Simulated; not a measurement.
# CH5SiTe at 2 levels of theory: results, times and hardware

CH5SiTe (SMILES C[SiH2][Te]) has 8 atoms, and is taken here as neutral and with spin multiplicity 4, which need not be its ground state. A run at the CAM-B3LYP-D4/ANO-RCC-VTZP level (202 basis functions) needed 37 s, on 4 threads of an Intel Xeon 6975P-C (Granite Rapids). Every run below took under a minute.

Neighbour distances: Si–Te 2.49 Å, Si–C 1.87 Å, Si–H 1.49 Å, C–H 1.09 Å. Single points with forces, run with an electronic-structure code. Settings: unrestricted. Hardware for each run: 4 threads of an Intel Xeon 6975P-C (Granite Rapids).
- B3LYP5 (STO-3G, 46 functions): 0.40 s; energy −6875.50764 hartree, dipole 2.00 D
- CAM-B3LYP-D4 (ANO-RCC-VTZP, 202 functions): 37 s; energy −7125.20834 hartree, dipole 1.36 D

No ratio is drawn from the two times, since the runs differ in settings.

The CAM-B3LYP-D4/ANO-RCC-VTZP run was launched with `dft run in.yaml --threads 4 --pin off --events-out ev --progress --plain --max-ram 10444MiB`.

Each time is the wall time of a single run on a shared host, where other jobs can slow it. The program was a development build of December 2026, and later builds may differ in speed. Unless noted, its times include a search for a lower state from other starts. The results hold for the settings shown, and need not be converged.
